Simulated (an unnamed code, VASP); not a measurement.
# What PBE and r²SCAN cost for CaNiGeH

The system is a crystal of composition CaNiGeH. A run at the r²SCAN level (8 atoms, 8×8×5 k mesh) took 13 min in VASP, with 1 MPI rank on an Intel Xeon Platinum 8488C (Sapphire Rapids).

Starting cell: 8 atoms, space group P4/nmm, edges of 3.974, 3.974 and 7.760 Å, angles of 90°, 15.32 Å³ per atom. Relaxation of cell and atoms, computed with the unnamed code. Settings: plane waves to 420 eV with PAW; a 10×10×6 k mesh; no spin polarisation; PBE. Result: relaxed volume 15.50 Å³/atom, no gap.

Another cell: 8 atoms, space group P4/nmm, edges of 4.019, 4.019 and 7.797 Å, angles of 90°, 15.74 Å³ per atom. Single point with forces and stress, run with VASP 6.6.1. Settings: plane waves to 520 eV with PAW (Ca_sv, Ge_d, H, Ni); an 8×8×5 k mesh; no spin polarisation. r²SCAN took 13 min with 1 MPI rank on an Intel Xeon Platinum 8488C (Sapphire Rapids). Result: no gap, pressure −2.2 GPa, largest force 0.225 eV/Å.

The time of r²SCAN includes a first step with PBE, which took 4.3 min. A busy host probably lengthened the run of r²SCAN.

Each step of the r²SCAN run was launched with `mpirun -np 1 vasp_std > vasp.out`.

Times are wall-clock times, each measured once on a host shared with other jobs, which makes it rough. The unnamed code was a development build of December 2026. The results hold for the settings shown, and need not be converged.
